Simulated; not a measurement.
# Ga48N47H at 3 levels of theory: results, times and hardware

The system is a supercell of composition Ga48N47H with a charge of −1 per cell. A run at the HSE06 level (96 atoms, 1×1×1 shifted k mesh) finished in 86 s, on one NVIDIA H100 GPU and 4 threads of an AMD EPYC 7R13 (Zen 3), building on an earlier run. Every run below took under five minutes.

Cell: 96 atoms, edges of 11.150, 11.150 and 10.487 Å, angles of 90°, 90° and 120°, 11.76 Å³ per atom. Single points with forces, run with an electronic-structure code. Settings: a 1×1×1 shifted k mesh; spin-polarised; total moment held. Each run used one NVIDIA H100 GPU and 4 threads of an AMD EPYC 7R13 (Zen 3).

| Method | Basis | Gap (eV) | Largest force (eV/Å) | Net moment (μB) | Wall time | Notes |
| --- | --- | --- | --- | --- | --- | --- |
| PBE | PAW (an earlier set), 420 eV | 0.44 | 0.031 | 1.00 | 3.3 s | started from an earlier run |
| r²SCAN | PAW (an earlier set), 500 eV | 0.79 | 0.113 | 1.00 | 5.0 s |  |
| HSE06 | PAW (an earlier set), 420 eV | 1.18 | 0.178 | 1.00 | 86 s | started from an earlier run; also populations, field gradients and analysis of states |

No ratio to PBE is drawn for r²SCAN or HSE06, since the runs differ in settings. From PBE to HSE06 the gap goes from 0.44 to 1.18 eV.

Times are wall-clock times, each measured once on a host shared with other jobs, which makes it rough. Other jobs may have used the GPU too. The times of the program are those of a development build of December 2026. With spin, its times can include a search for a lower state. Gaps lie between the cell's highest filled and lowest empty level on the k mesh. The results hold for the settings shown, and need not be converged.
